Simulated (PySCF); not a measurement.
# C4H6F2N at 2 levels of theory: results, times and hardware

C4H6F2N (SMILES CC#[N+]CC(F)F) has 13 atoms, and is taken here with a charge of +1 and with spin multiplicity 1. An NMR calculation at the PBE0/6-31++G** level (162 basis functions) took 44 s in PySCF, on 1 thread of an Intel Xeon at 2.5 GHz. Every run below took under a minute.

Neighbour distances: C–F 1.34 Å, C–N 1.15 to 1.39 Å, C–C 1.39 to 1.55 Å, C–H 1.09 to 1.10 Å. NMR calculations, computed with PySCF 2.14.0 (with in-house routines). Settings: density fitting.
- B97-2 (def2-SVP, 128 functions; continuum solvent, methanol; also field gradients): 18 s on 1 thread of an Arm Neoverse N1; mean C shielding 128.3 ppm, mean H shielding 27.74 ppm, HOMO–LUMO gap 8.22 eV
- PBE0 (6-31++G**, 162 functions; continuum solvent, cyclohexane): 44 s on 1 thread of an Intel Xeon at 2.5 GHz; mean C shielding 130.8 ppm, mean H shielding 27.48 ppm, HOMO–LUMO gap 8.40 eV

No cost ratio is given, since the runs differ in hardware and settings.

Times are wall-clock times, each measured once on a host shared with other jobs, which makes it rough. The results hold for the settings shown, and need not be converged.
